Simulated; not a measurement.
# The cost of calculations on Mg3TeO6

The system is a crystal of composition Mg3TeO6. A relaxation of cell and atoms at the r²SCAN level (20 atoms, 3×3×3 k mesh) finished in 54 s, on 4 threads of an Arm Neoverse N1.

Starting cell: 20 atoms, space group R-3, edges of 6.117 Å, angles of 90.7°, 11.44 Å³ per atom. Relaxations of cell and atoms, run with an electronic-structure code. Settings: no spin polarisation.
- PBE (plane waves to 420 eV with PAW; 6×6×6 mesh): 78 s on 4 threads of an Arm Neoverse V1; relaxed volume 11.45 Å³/atom, gap 2.92 eV
- r²SCAN (plane waves to 500 eV with PAW; 3×3×3 mesh): 54 s on 4 threads of an Arm Neoverse N1; relaxed volume 11.02 Å³/atom, gap 4.05 eV

No cost ratio is given, since the runs differ in hardware and settings.

The r²SCAN run was launched with `dft run input.yaml --threads 4 --pin off --max-ram 8192MiB --backend cpu --events-out ev --progress --plain --runs-dir out`.

Times are wall-clock times, each measured once on a shared host, where other jobs can slow it. The program was a development build of December 2026, and later builds may differ in speed. Gaps are read on the k mesh, which can miss the band edges. The results hold for the settings shown, and need not be converged.
